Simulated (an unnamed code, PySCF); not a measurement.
# The cost of calculations on C2H5NOSi

C2H5NOSi (SMILES C#C[SiH](N)O) has 10 atoms, and is taken here as neutral and with spin multiplicity 1.

Neighbour distances include: Si–O 1.67 Å, Si–N 1.71 Å, Si–C 1.84 Å, C–C 1.22 Å. NMR calculations, run with PySCF 2.14.0 (with in-house routines). Settings: pcSseg-2 (257 functions); density fitting. Each run used 1 thread of an Arm Neoverse V1.

| Method | Mean C shielding (ppm) | Mean H shielding (ppm) | HOMO–LUMO gap (eV) | Wall time |
| --- | --- | --- | --- | --- |
| BLYP | 83.3 | 29.24 | 5.18 | 37 s |
| PBE | 85.4 | 29.00 | 5.19 | 37 s |
| B3LYP | 84.8 | 29.26 | 7.03 | 27 s |
| CAM-B3LYP | 84.7 | 29.18 | 9.96 | 36 s |
| PBE0 | 87.6 | 29.09 | 7.52 | 26 s |

With matching settings and hardware, PBE0 took about 0.69 times as long as PBE. A ratio under one can come from fewer iterations or a quieter host.

Another geometry was used too. Neighbour distances include: Si–O 1.67 Å, Si–N 1.73 Å, Si–C 1.84 Å, C–C 1.22 Å. Single points, computed with the unnamed code. Each run used 2 threads of an Intel Xeon at 2.7 GHz.

| Method | Basis | Energy (hartree) | Correlation energy (hartree) | Notes |
| --- | --- | --- | --- | --- |
| MP2 | def2-TZVPP (236 functions) | −497.90464 | −0.87475 | 9 frozen orbitals |
| CCSD(T) | def2-SVP (99 functions) | −497.42391 | −0.75954 | 9 frozen orbitals |

Another geometry was used too. Neighbour distances include: Si–O 1.63 Å, Si–N 1.73 Å, Si–C 1.86 Å, C–C 1.20 Å. Single point, computed with the unnamed code. Settings: def2-SVP (99 functions); no search from other starts. r²SCAN-D4 result: energy −498.30339 hartree.

The MP2/def2-TZVPP run was launched with `dft run input.yaml --threads 2 --pin off --max-ram 4350MiB --events-out events.jsonl --progress --plain --runs-dir runs`.

Times are wall-clock times, each measured once on a shared host, where other jobs can slow it. Results belong to these settings; their convergence is not shown here.
